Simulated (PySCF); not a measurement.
# The cost of calculations on C5H11P

C5H11P (SMILES C1CCPCC1) has 17 atoms, and is taken here as neutral and with spin multiplicity 1. An NMR calculation at the PBE0/pcSseg-1 level (164 basis functions) needed 27 s in PySCF, on 1 thread of an Intel Xeon Platinum 8488C (Sapphire Rapids). Every run below took under a minute.

Neighbour distances: C–P 1.86 Å, C–C 1.52 to 1.53 Å, P–H 1.40 Å, C–H 1.09 to 1.10 Å. NMR calculation with field gradients, run with PySCF 2.14.0 (with in-house routines). Settings: pcSseg-1 (164 functions); density fitting. PBE0 took 27 s on 1 thread of an Intel Xeon Platinum 8488C (Sapphire Rapids). Result: mean C shielding 156.8 ppm, mean H shielding 29.92 ppm, HOMO–LUMO gap 7.81 eV.

Another geometry was used too. Neighbour distances: C–P 1.86 Å, C–C 1.53 Å, P–H 1.40 Å, C–H 1.09 Å. NMR calculation, run with PySCF 2.14.0 (with in-house routines). Settings: pcSseg-1 (164 functions); density fitting. BP86 took 23 s on 1 thread of an Arm Neoverse V2. Result: mean C shielding 152.5 ppm, mean H shielding 29.76 ppm, HOMO–LUMO gap 5.72 eV.

Times are wall-clock times, each measured once on a host shared with other jobs, which makes it rough. The results hold for the settings shown, and need not be converged.
